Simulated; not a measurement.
# How long does r²SCAN take for CHNaSiTe?

CHNaSiTe has 5 atoms, and is taken here as neutral and with spin multiplicity 1. A run at the r²SCAN-D4/def2-SVP level (78 basis functions) finished in 3.6 s, on 1 thread of an Arm Neoverse V1.

Neighbour distances include: Si–Te 2.56 Å, Na–Te 3.09 Å, C–Te 2.21 Å, Na–Si 3.10 Å. Single points, computed with an electronic-structure code. Each one ran with 1 thread of an Arm Neoverse V1.
- r²SCAN-D4 (def2-SVP, 78 functions; no search from other starts; core potential): 3.6 s; energy −758.25192 hartree
- HF (STO-3G, 51 functions): 0.68 s; energy −7030.38611 hartree

No ratio is drawn from the two times, since the runs differ in settings.

The r²SCAN-D4/def2-SVP run was launched with `dft run input.yaml --threads 1 --pin off --max-ram 2610MiB --events-out events.jsonl --progress --plain --runs-dir runs`.

Times are wall-clock times, each measured once on a host shared with other jobs, which makes it rough. The times of the program are those of a development build of December 2026. Unless noted, its times include a search for a lower state from other starts. Results belong to these settings; their convergence is not shown here.
